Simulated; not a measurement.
How long does RPA@PBE take for Mg2Zn2?

Mg2Zn2 has 4 atoms, and is taken here as neutral and with spin multiplicity 3, which need not be its ground state. A run at the RPA@PBE/def2-TZVP level (160 basis functions) finished in 13 s, on 2 threads of an Arm Neoverse V1, building on an earlier run.

Neighbour distances: Zn–Zn 2.53 Å, Mg–Zn 2.69 to 2.81 Å, Mg–Mg 2.91 Å. Single points, run with an electronic-structure code. Settings: def2-TZVP (160 functions); unrestricted; no search from other starts; started from an earlier run. Each one ran with 2 threads of an Arm Neoverse V1.

Method   Energy (hartree)  Correlation energy (hartree)  Wall time  Notes
PBE      −3958.14515       –                             7.5 s
B97M-V   −3958.10699       –                             27 s
r²SCAN   −3958.83114       –                             21 s
HF       −3954.76777       –                             14 s
HSE06    −3958.19237       –                             14 s
PBE0     −3958.20489       –                             16 s
ωB97M-V  −3958.67658       –                             45 s
RPA@PBE  −3956.33675       −1.65770                      13 s       20 frozen orbitals

No ratio to PBE is drawn for the higher levels, because of a start from an earlier run. ⟨S²⟩ of the unrestricted determinant reaches 2.41, against 2.00 for a pure spin state.

The RPA@PBE run was launched with:
    dft run in.yaml --threads 2 --pin off --events-out ev --progress --plain --max-ram 4352MiB

Times are wall-clock times, each measured once on a shared host, where other jobs can slow it. The times of the program are those of a development build of December 2026. The results hold for the settings shown, and need not be converged.
